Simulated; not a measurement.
# How long does r²SCAN take for PtNi14Si16?

The system is a supercell of composition PtNi14Si16. A run at the r²SCAN level (31 atoms, 3×2×3 k mesh) took 15 s, on one NVIDIA H100 GPU and 2 threads of an AMD EPYC 7R13 (Zen 3).

Cell: 31 atoms, edges of 8.324 Å, angles of 103.8°, 131.8° and 95.5°, 12.61 Å³ per atom. Single points with forces, computed with an electronic-structure code. Settings: a 3×2×3 k mesh; no spin polarisation. Each one ran with one NVIDIA H100 GPU and 2 threads of an AMD EPYC 7R13 (Zen 3).
- LDA (plane waves to 420 eV with PAW (an earlier set)): 13 s; no gap, largest force 0.314 eV/Å
- PBEsol (plane waves to 420 eV with PAW (an earlier set)): 19 s; no gap, largest force 0.145 eV/Å
- r²SCAN (plane waves to 500 eV with PAW (an earlier set)): 15 s; no gap, largest force 0.213 eV/Å

No ratio to LDA is drawn for r²SCAN, since the runs differ in settings.

Each time is the wall time of a single run on a shared host, where other jobs can slow it. Other jobs may have used the GPU too. The times of the program are those of a development build of December 2026. Results belong to these settings; their convergence is not shown here.
